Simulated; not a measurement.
# The cost of calculations on SnC30

The system is a supercell of composition SnC30 with a charge of −2 per cell. A run at the HSE06 level (31 atoms, 1×1×1 shifted k mesh) took 12 s, on 8 threads of an Intel Xeon Platinum 8259CL (Cascade Lake), building on an earlier run. Every run below took under a minute.

Cell: 31 atoms, edges of 6.186 Å, angles of 109.5°, 5.88 Å³ per atom. Single points with forces, run with an electronic-structure code. Settings: a 1×1×1 shifted k mesh; no spin polarisation. Each one ran with 8 threads of an Intel Xeon Platinum 8259CL (Cascade Lake).

| Method | Basis | Gap (eV) | Largest force (eV/Å) | Wall time | Notes |
| --- | --- | --- | --- | --- | --- |
| PBE | PAW (an earlier set), 550 eV | 3.91 | 0.029 | 2.0 s |  |
| r²SCAN | PAW (an earlier set), 500 eV | 4.27 | 0.270 | 3.0 s |  |
| HSE06 | PAW (an earlier set), 420 eV | – | 0.178 | 12 s | started from an earlier run; also populations and analysis of states |

No ratio to PBE is drawn for r²SCAN or HSE06, since the runs differ in settings. At one k point in this cell, the results of HSE06 may be off.

The HSE06 run was launched with `dft run input.yaml --threads 8 --pin off --max-ram 19783MiB --backend cpu --events-out ev --progress --plain --runs-dir out`.

Each time is the wall time of a single run on a shared host, where other jobs can slow it. The times of the program are those of a development build of December 2026. Gaps lie between the cell's highest filled and lowest empty level on the k mesh. The 1×1×1 mesh is coarse, and a denser one would cost more. The results hold for the settings shown, and need not be converged.
